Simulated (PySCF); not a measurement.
What CAM-B3LYP and PBE0 cost for C5H10OSi

C5H10OSi (SMILES C=CC1CO[SiH2]C1) has 17 atoms, and is taken here as neutral and with spin multiplicity 1. An NMR calculation at the PBE0/pcSseg-1 level (176 basis functions) needed 21 s in PySCF, on 1 thread of an Arm Neoverse V2. Every run below took under a minute.

Neighbour distances include: Si–O 1.68 Å, Si–C 1.89 Å, C–O 1.41 Å, C–C 1.33 to 1.54 Å. NMR calculations, computed with PySCF 2.14.0 (with in-house routines). Settings: pcSseg-1 (176 functions); density fitting. Each run used 1 thread of an Arm Neoverse V2.

Method     Mean C shielding (ppm)  Mean H shielding (ppm)  HOMO–LUMO gap (eV)  Wall time  Notes
CAM-B3LYP  98.0                    27.60                   10.05               27 s
PBE0       101.3                   27.34                   7.58                21 s       continuum solvent, water

No cost ratio is given, since the runs differ in settings.

Times are wall-clock times, each measured once on a host shared with other jobs, which makes it rough. The results hold for the settings shown, and need not be converged.
